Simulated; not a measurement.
What PBE and CCSD(T) cost for C5H5Li

C5H5Li has 11 atoms, and is taken here as neutral and with spin multiplicity 1. A run at the CCSD(T)/def2-TZVPP level (244 basis functions) needed 5.6 min, on 4 threads of an Arm Neoverse V2, building on an earlier run. Every run below took under ten minutes.

Neighbour distances: C–C 1.42 Å, Li–C 2.09 Å, C–H 1.09 Å. Single points, run with an electronic-structure code. Settings: no search from other starts. Hardware for each run: 4 threads of an Arm Neoverse V2.

Method        Basis                       Energy (hartree)  Correlation energy (hartree)  HOMO–LUMO gap (eV)  Dipole (D)  Wall time  Notes
PBE-D4        def2-TZVP (199 functions)   −200.87725        –                             3.85                –           1.6 s      started from an earlier run
revPBE-D4     def2-TZVP (199 functions)   −201.12023        –                             3.75                –           1.6 s      started from an earlier run
B97M-V        def2-TZVP (199 functions)   −201.18332        –                             4.02                –           7.5 s      started from an earlier run
r²SCAN-D4     def2-TZVP (199 functions)   −201.03134        –                             4.55                3.96        4.0 s      started from an earlier run; also forces
BHLYP-D4      def2-TZVP (199 functions)   −201.03319        –                             6.49                –           2.2 s      started from an earlier run
CAM-B3LYP-D4  def2-TZVP (199 functions)   −201.03049        –                             7.05                –           2.4 s      started from an earlier run
PBE0-D4       def2-TZVP (199 functions)   −200.90367        –                             5.36                –           2.2 s      started from an earlier run
PBE-QIDH      def2-SVP (104 functions)    −200.59702        –                             –                   –           1.7 s      5 frozen orbitals
MP2           def2-TZVP (199 functions)   −200.61983        −0.84182                      –                   –           1.8 s      5 frozen orbitals; started from an earlier run
RPA@PBE       def2-TZVP (199 functions)   −201.08032        −1.34298                      –                   –           4.0 s      5 frozen orbitals; started from an earlier run
CCSD(T)       def2-TZVPP (244 functions)  −200.70081        −0.92118                      –                   –           5.6 min    5 frozen orbitals; started from an earlier run

No ratio to PBE-D4/def2-TZVP is drawn for the higher levels, because of different settings or a start from an earlier run.

The CCSD(T)/def2-TZVPP run was launched with:
    dft run in.yaml --threads 4 --pin off --events-out ev --progress --plain --max-ram 3916MiB

Times are wall-clock times, each measured once on a host shared with other jobs, which makes it rough. The program was a development build of December 2026, and later builds may differ in speed. The results hold for the settings shown, and need not be converged.
